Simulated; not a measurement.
# The cost of calculations on NiAs2H8

NiAs2H8 has 11 atoms, and is taken here as neutral and with spin multiplicity 1. A run at the CCSD(T)/def2-SVP level (135 basis functions) took 43 s, on 4 threads of an Arm Neoverse V1, building on an earlier run. Every run below took under a minute.

Neighbour distances: Ni–As 2.20 Å, As–H 1.51 to 1.52 Å, Ni–H 1.51 Å. Single points, computed with an electronic-structure code. Settings: no search from other starts; started from an earlier run. Each run used 4 threads of an Arm Neoverse V1.

| Method | Basis | Energy (hartree) | Correlation energy (hartree) | HOMO–LUMO gap (eV) | Wall time | Notes |
| --- | --- | --- | --- | --- | --- | --- |
| BLYP-D4 | def2-TZVP (189 functions) | −5985.05498 | – | 2.49 | 2.7 s |  |
| PBE-D4 | def2-TZVP (189 functions) | −5983.96243 | – | 2.52 | 2.4 s |  |
| r²SCAN-D4 | def2-TZVP (189 functions) | −5984.83806 | – | 2.84 | 6.0 s |  |
| HF | def2-TZVP (189 functions) | −5979.72986 | – | 11.99 | 4.1 s |  |
| CAM-B3LYP-D4 | def2-TZVP (189 functions) | −5985.18832 | – | 7.88 | 6.0 s |  |
| r²SCANh-D4 | def2-TZVP (189 functions) | −5984.79294 | – | 3.98 | 8.0 s |  |
| ωB97X-V | def2-TZVP (189 functions) | −5984.27969 | – | 9.99 | 13 s |  |
| MP2 | def2-TZVP (189 functions) | −5981.05053 | −1.32060 | – | 6.5 s | 23 frozen orbitals |
| RPA@PBE | def2-TZVP (189 functions) | −5981.50721 | −1.92405 | – | 6.0 s | 23 frozen orbitals |
| CCSD(T) | def2-SVP (135 functions) | −5980.01780 | −1.05525 | – | 43 s | 23 frozen orbitals |

No ratio to PBE-D4/def2-TZVP is drawn for the higher levels, because of different settings or a start from an earlier run.

The CCSD(T)/def2-SVP run was launched with `dft run in.yaml --threads 4 --pin off --events-out ev --progress --plain --max-ram 3916MiB`.

Each time is the wall time of a single run on a host shared with other jobs, which makes it rough. The program was a development build of December 2026, and later builds may differ in speed. The results hold for the settings shown, and need not be converged.
